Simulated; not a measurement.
# The cost of calculations on C3H6SeSi

C3H6SeSi (SMILES C#C[SiH2][Se]C) has 11 atoms, and is taken here as neutral and with spin multiplicity 1. A run at the r²SCAN-D4/def2-SVP level (122 basis functions) needed 3.9 s, on 2 threads of an Intel Xeon at 2.7 GHz. Every run below took under ten seconds.

Neighbour distances include: Si–Se 2.29 Å, C–Se 1.96 Å, Si–C 1.85 Å, C–C 1.20 Å. Single points, run with an electronic-structure code. Each one ran with 2 threads of an Intel Xeon at 2.7 GHz.

| Method | Basis | Energy (hartree) | Wall time | Notes |
| --- | --- | --- | --- | --- |
| r²SCAN-D4 | def2-SVP (122 functions) | −2808.35259 | 3.9 s | no search from other starts |
| HF | STO-3G (48 functions) | −2774.83105 | 0.66 s |  |

No cost ratio is given, since the runs differ in settings.

The r²SCAN-D4/def2-SVP run was launched with `dft run input.yaml --threads 2 --pin off --max-ram 4350MiB --events-out events.jsonl --progress --plain --runs-dir runs`.

Times are wall-clock times, each measured once on a host shared with other jobs, which makes it rough. The times of the program are those of a development build of December 2026. Unless noted, its times include a search for a lower state from other starts. The results hold for the settings shown, and need not be converged.
